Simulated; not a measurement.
# C13H30Si13: results and run times by method

C13H30Si13 has 56 atoms, and is taken here as neutral and with spin multiplicity 3, which need not be its ground state. A run at the PBE0-D4/def2-SVP level (566 basis functions) needed 42 s, on one NVIDIA H100 GPU and 2 threads of an AMD EPYC 7R13 (Zen 3). Every run below took under a minute.

Neighbour distances: Si–C 1.89 to 1.91 Å, Si–H 1.51 Å, C–H 1.11 Å. Single points, run with an electronic-structure code. Settings: def2-SVP (566 functions); unrestricted; no search from other starts; density fitting. Hardware for each run: one NVIDIA H100 GPU and 2 threads of an AMD EPYC 7R13 (Zen 3).

| Method | Energy (hartree) | Wall time | Notes |
| --- | --- | --- | --- |
| PBE-D4 | −4273.03229 | 27 s | started from an earlier run |
| PBE0-D4 | −4273.49172 | 42 s |  |

No cost ratio is given, since the runs differ in settings.

The PBE0-D4 run was launched with `dft run in.yaml --threads 2 --pin off --events-out ev --progress --plain --max-ram 32768MiB --backend cuda --devices 0, --max-vram 18GiB`.

Each time is the wall time of a single run on a host shared with other jobs, which makes it rough. Other jobs may have used the GPU too. The times of the program are those of a development build of December 2026. The results hold for the settings shown, and need not be converged.
